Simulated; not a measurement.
# Timings for C2H5AlGa: HF and r²SCAN

C2H5AlGa has 9 atoms, and is taken here as neutral and with spin multiplicity 2. A run at the r²SCAN-D4/def2-SVP level (103 basis functions) took 5.1 s, on 2 threads of an Intel Xeon Platinum 8488C (Sapphire Rapids).

Neighbour distances include: Ga–Al 2.93 Å, Ga–C 2.30 Å, Al–C 1.95 Å, C–C 1.43 Å. Single points, computed with an electronic-structure code. Settings: unrestricted. Each one ran with 2 threads of an Intel Xeon Platinum 8488C (Sapphire Rapids).

| Method | Basis | Energy (hartree) | Wall time | Notes |
| --- | --- | --- | --- | --- |
| r²SCAN-D4 | def2-SVP (103 functions) | −2245.96905 | 5.1 s | no search from other starts |
| HF | STO-3G (42 functions) | −2217.63795 | 9.0 s |  |

No cost ratio is given, since the runs differ in settings. ⟨S²⟩ of the unrestricted determinant reaches 1.90, against 0.75 for a pure spin state.

The r²SCAN-D4/def2-SVP run was launched with `dft run input.yaml --threads 2 --pin off --max-ram 4350MiB --events-out events.jsonl --progress --plain --runs-dir runs`.

Times are wall-clock times, each measured once on a host shared with other jobs, which makes it rough. The program was a development build of December 2026, and later builds may differ in speed. Unless noted, its times include a search for a lower state from other starts. Results belong to these settings; their convergence is not shown here.
